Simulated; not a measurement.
# What PBE and RPA@PBE cost for Ga7P8H26

Ga7P8H26 has 41 atoms, and is taken here with a charge of +1 and with spin multiplicity 1. A run at the RPA@PBE/def2-SVP level (498 basis functions) took 17 s, on one NVIDIA H100 GPU and 2 threads of an AMD EPYC 7R13 (Zen 3), building on an earlier run.

Neighbour distances: Ga–P 2.35 to 2.45 Å, Ga–H 1.55 to 1.56 Å, P–H 1.42 Å. Single points, run with an electronic-structure code. Settings: no search from other starts. Each one ran with one NVIDIA H100 GPU and 2 threads of an AMD EPYC 7R13 (Zen 3).

| Method | Basis | Energy (hartree) | Correlation energy (hartree) | HOMO–LUMO gap (eV) | Wall time | Notes |
| --- | --- | --- | --- | --- | --- | --- |
| PBE-D4 | def2-SVP (498 functions) | −16214.59032 | – | 4.52 | 4.9 s | density fitting; started from an earlier run; also forces |
| r²SCAN-D4 | def2-SVP (498 functions) | −16217.67835 | – | 4.97 | 5.5 s | density fitting; started from an earlier run |
| HF | 6-31G (345 functions) | −16201.00999 | – | 11.88 | 9.0 s |  |
| B3LYP-D4 | 6-31G (345 functions) | −16218.30169 | – | 6.25 | 11 s |  |
| PBE0-D4 | def2-SVP (498 functions) | −16215.15754 | – | 6.38 | 6.5 s | density fitting; started from an earlier run |
| ωB97M-V | def2-SVP (498 functions) | −16216.92070 | – | 10.05 | 14 s | density fitting; started from an earlier run |
| PBE-QIDH | def2-SVP (498 functions) | −16211.89771 | – | – | 8.5 s | 103 frozen orbitals; density fitting; started from an earlier run |
| MP2 | def2-SVP (498 functions) | −16203.77976 | −2.56597 | – | 13 s | 103 frozen orbitals; started from an earlier run |
| RPA@PBE | def2-SVP (498 functions) | −16205.12475 | −4.18045 | – | 17 s | 103 frozen orbitals; started from an earlier run |

No ratio to PBE-D4/def2-SVP is drawn for the higher levels, since the runs differ in settings.

The RPA@PBE/def2-SVP run was launched with `dft run in.yaml --threads 2 --pin off --events-out ev --progress --plain --max-ram 32768MiB --backend cuda --devices 0, --max-vram 18GiB`.

Times are wall-clock times, each measured once on a shared host, where other jobs can slow it. Other jobs may have used the GPU too. The times of the program are those of a development build of December 2026. Results belong to these settings; their convergence is not shown here.
